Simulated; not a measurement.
Li3H3: results and run times by method

Li3H3 has 6 atoms, and is taken here as neutral and with spin multiplicity 3, which need not be its ground state. A run at the PBE-QIDH/def2-mTZVP level (33 basis functions) needed 2.6 s, on 4 threads of an Arm Neoverse V2.

Neighbour distances: Li–Li 2.82 Å, Li–H 1.72 Å. Single points, run with an electronic-structure code. Settings: unrestricted; no search from other starts. Hardware for each run: 4 threads of an Arm Neoverse V2.

Method     Basis                      Energy (hartree)  Wall time  Notes
PBE-D4     def2-TZVP (60 functions)   −24.12779         0.55 s     started from an earlier run
r²SCAN-D4  def2-TZVP (60 functions)   −24.18043         1.1 s      started from an earlier run
PBE0-D4    def2-TZVP (60 functions)   −24.12954         0.80 s
PBE-QIDH   def2-mTZVP (33 functions)  −24.07697         2.6 s      no frozen orbitals; density fitting; scalar-relativistic; also forces

No ratio to PBE-D4/def2-TZVP is drawn for r²SCAN-D4/def2-TZVP, PBE0-D4/def2-TZVP or PBE-QIDH/def2-mTZVP, because of different settings or a start from an earlier run.

The PBE-QIDH/def2-mTZVP run was launched with:
    dft run in.yaml --threads 4 --pin off --events-out ev --progress --plain --max-ram 3916MiB

Times are wall-clock times, each measured once on a host shared with other jobs, which makes it rough. The program was a development build of December 2026, and later builds may differ in speed. Results belong to these settings; their convergence is not shown here.
